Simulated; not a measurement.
# CH5BClFOSi at 8 levels of theory: results, times and hardware

CH5BClFOSi (SMILES OC(F)B([SiH3])Cl) has 11 atoms, and is taken here as neutral and with spin multiplicity 1. A run at the CCSD(T)/def2-TZVPP level (278 basis functions) finished in 6.3 min, on 4 threads of an Arm Neoverse V1. Every run below took under ten minutes.

Neighbour distances include: B–Cl 1.74 Å, B–Si 2.02 Å, C–F 1.40 Å, C–O 1.37 Å. Single points, computed with an electronic-structure code. Each run used 4 threads of an Arm Neoverse V1.

| Method | Basis | Energy (hartree) | Correlation energy (hartree) | HOMO–LUMO gap (eV) | Dipole (D) | Wall time | Notes |
| --- | --- | --- | --- | --- | --- | --- | --- |
| PBE-D4 | def2-TZVPP (278 functions) | −990.26438 | – | 3.51 | 1.94 | 3.8 s | also forces |
| r²SCAN-D4 | def2-TZVPP (278 functions) | −990.68906 | – | 4.03 | 1.95 | 7.5 s | also forces |
| B3LYP-D4 | def2-TZVPP (278 functions) | −990.92093 | – | 5.41 | 1.96 | 7.5 s | also forces |
| PBE0-D4 | def2-TZVPP (278 functions) | −990.33834 | – | 5.76 | – | 4.9 s |  |
| ωB97X-V | def2-TZVPP (278 functions) | −990.67573 | – | 10.37 | – | 12 s |  |
| B2PLYP | def2-TZVPP (278 functions) | −990.44701 | – | – | – | 9.0 s | 14 frozen orbitals |
| MP2 | def2-QZVPP (518 functions) | −989.52104 | −1.15078 | – | – | 36 s | 14 frozen orbitals |
| CCSD(T) | def2-TZVPP (278 functions) | −989.49546 | −1.15701 | – | – | 6.3 min | 14 frozen orbitals |

At the same numerical settings on the same kind of machine, r²SCAN-D4/def2-TZVPP took about 2.0 times as long as PBE-D4/def2-TZVPP, and B3LYP-D4/def2-TZVPP about 2.0 times. No ratio to PBE-D4/def2-TZVPP is drawn for the other higher levels, since the runs differ in settings.

The CCSD(T)/def2-TZVPP run was launched with `dft run in.yaml --threads 4 --pin off --events-out ev --progress --plain --max-ram 10444MiB`.

Times are wall-clock times, each measured once on a shared host, where other jobs can slow it. The program was a development build of December 2026, and later builds may differ in speed. Unless noted, its times include a search for a lower state from other starts. Results belong to these settings; their convergence is not shown here.
